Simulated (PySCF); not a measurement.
# The cost of calculations on TlH8O4

TlH8O4 has 13 atoms, and is taken here with a charge of +3 and with spin multiplicity 1. A run at the r²SCAN level (122 basis functions) took 19 s in PySCF, on 2 threads of an Intel Xeon Platinum 8259CL (Cascade Lake), building on an earlier run.

Neighbour distances: Tl–O 2.19 Å, O–H 0.98 Å. Single points with forces, run with PySCF 2.14.0. Settings: Tl def2-SVP with ECP60, O def2-SVP, H def2-SVP (122 functions); density fitting; started from an earlier run. Each run used 2 threads of an Intel Xeon Platinum 8259CL (Cascade Lake).
- BLYP: 13 s; energy −476.62344 hartree, HOMO–LUMO gap 2.64 eV
- r²SCAN: 19 s; energy −476.63576 hartree, HOMO–LUMO gap 3.23 eV

No cost ratio is given, because of a start from an earlier run.

The r²SCAN run was launched with `OMP_NUM_THREADS=2 python run.py`.

Times are wall-clock times, each measured once on a host shared with other jobs, which makes it rough. The results hold for the settings shown, and need not be converged.
